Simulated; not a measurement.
The cost of calculations on C5H2FNSe

C5H2FNSe (SMILES N#Cc1[se]ccc1F) has 10 atoms, and is taken here as neutral and with spin multiplicity 1. A run at the CCSD(T)/def2-SVP level (140 basis functions) finished in 86 s, on 2 threads of an Arm Neoverse V1. Every run below took under five minutes.

Neighbour distances include: C–Se 1.85 to 1.87 Å, C–F 1.32 Å, C–N 1.16 Å, C–C 1.37 to 1.42 Å. Single points, run with an electronic-structure code. Each one ran with 2 threads of an Arm Neoverse V1.

Method   Basis                       Energy (hartree)  Correlation energy (hartree)  Wall time  Notes
MP2      def2-TZVPP (293 functions)  −2745.79529       −1.47518                      22 s       16 frozen orbitals
CCSD(T)  def2-SVP (140 functions)    −2744.89324       −1.27475                      86 s       16 frozen orbitals

No ratio is drawn from the two times, since the runs differ in settings.

Another geometry was used too. Neighbour distances include: C–Se 1.85 to 1.87 Å, C–F 1.34 Å, C–N 1.15 Å, C–C 1.36 to 1.41 Å. Single point, computed with an electronic-structure code. Settings: def2-SVP (140 functions); no search from other starts. r²SCAN-D4 took 5.1 s on 2 threads of an Arm Neoverse V1. Result: energy −2747.10069 hartree, HOMO–LUMO gap 3.96 eV.

The CCSD(T)/def2-SVP run was launched with:
    dft run input.yaml --threads 2 --pin off --max-ram 5220MiB --events-out events.jsonl --progress --plain --runs-dir runs

Each time is the wall time of a single run on a shared host, where other jobs can slow it. The program was a development build of December 2026, and later builds may differ in speed. Unless noted, its times include a search for a lower state from other starts. The results hold for the settings shown, and need not be converged.
